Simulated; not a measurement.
# The cost of calculations on C8H12N4

C8H12N4 has 24 atoms, and is taken here with a charge of +1 and with spin multiplicity 2. A run at the B3LYP/aug-cc-pVTZ level (828 basis functions) needed 17 s, on one NVIDIA H100 GPU and 4 threads of an AMD EPYC 7R13 (Zen 3). Every run below took under a minute.

Neighbour distances: N–N 1.22 Å, C–N 1.15 to 1.49 Å, C–C 1.47 to 1.53 Å, C–H 1.09 Å. Single points, computed with an electronic-structure code. Settings: restricted open-shell. Hardware for each run: one NVIDIA H100 GPU and 4 threads of an AMD EPYC 7R13 (Zen 3).

| Method | Basis | Energy (hartree) | Wall time | Notes |
| --- | --- | --- | --- | --- |
| B3LYP | aug-cc-pVTZ (828 functions) | −530.85231 | 17 s | also forces |
| CAM-B3LYP | aug-pcseg-2 (828 functions) | −530.57961 | 10 s | density fitting |

No cost ratio is given, since the runs differ in settings.

The B3LYP/aug-cc-pVTZ run was launched with `dft run in.yaml --threads 4 --pin off --events-out ev --progress --plain --max-ram 66560MiB --backend cuda --devices 0, --max-vram 37GiB`.

Each time is the wall time of a single run on a host shared with other jobs, which makes it rough. Other jobs may have used the GPU too. The times of the program are those of a development build of December 2026. Unless noted, its times include a search for a lower state from other starts. Results belong to these settings; their convergence is not shown here.
